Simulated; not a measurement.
What HF and r²SCAN cost for BSi3NH10

BSi3NH10 (SMILES B[SiH](N)[SiH2][SiH3]) has 15 atoms, and is taken here as neutral and with spin multiplicity 1. A run at the r²SCAN-D4/def2-SVP level (132 basis functions) took 4.5 s, on 2 threads of an Intel Xeon at 2.5 GHz (Skylake/Cascade Lake). Every run below took under ten seconds.

Neighbour distances include: Si–Si 2.32 to 2.36 Å, Si–N 1.74 Å, B–Si 1.93 Å, Si–H 1.47 to 1.48 Å. Single points, computed with an electronic-structure code. Each one ran with 2 threads of an Intel Xeon at 2.5 GHz (Skylake/Cascade Lake).

Method     Basis                     Energy (hartree)  HOMO–LUMO gap (eV)  Wall time  Notes
r²SCAN-D4  def2-SVP (132 functions)  −953.59288        2.47                4.5 s      no search from other starts
HF         STO-3G (47 functions)     −940.75344        –                   0.72 s

No ratio is drawn from the two times, since the runs differ in settings.

The r²SCAN-D4/def2-SVP run was launched with:
    dft run input.yaml --threads 2 --pin off --max-ram 5220MiB --events-out events.jsonl --progress --plain --runs-dir runs

Each time is the wall time of a single run on a shared host, where other jobs can slow it. The program was a development build of December 2026, and later builds may differ in speed. Unless noted, its times include a search for a lower state from other starts. Results belong to these settings; their convergence is not shown here.
